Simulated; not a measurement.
# Timings for Ba4LaTa2O12: PBE and r²SCAN

The system is a supercell of composition Ba4LaTa2O12. A relaxation of the atoms at the r²SCAN level (19 atoms, 2×2×2 shifted k mesh) took 1.7 min, on 8 threads of an AMD EPYC 9R45 (Zen 5). Every run below took under five minutes.

Starting cell: 19 atoms, edges of 6.094, 6.169 and 8.613 Å, angles of 90.7°, 90° and 90°, 17.04 Å³ per atom. Relaxation of the atoms, computed with an electronic-structure code. Further output: populations and fields on a grid. Settings: plane waves to 500 eV with PAW; a 2×2×2 shifted k mesh; spin-polarised. r²SCAN took 1.7 min on 8 threads of an AMD EPYC 9R45 (Zen 5). Result: gap 1.03 eV, net moment 3.00 μB.

Another structure of this composition, at the start: 19 atoms, edges of 6.186, 6.186 and 10.553 Å, angles of 73°, 73° and 60°, 17.32 Å³ per atom. Relaxation of the atoms, run with an electronic-structure code. Further output: populations and fields on a grid. Settings: plane waves to 420 eV with PAW; a 2×2×2 k mesh; spin-polarised. PBE took 25 s on 8 threads of an Arm Neoverse V2. Result: no gap, net moment 3.00 μB.

The r²SCAN run was launched with `dft run input.yaml --threads 8 --pin off --max-ram 16384MiB --backend cpu --events-out ev --progress --plain --runs-dir out`.

Times are wall-clock times, each measured once on a shared host, where other jobs can slow it. The program was a development build of December 2026, and later builds may differ in speed. Gaps lie between the cell's highest filled and lowest empty level on the k mesh. The 2×2×2 mesh is coarse, and a denser one would cost more. Some runs may not have reached the lowest state. Results belong to these settings; their convergence is not shown here.
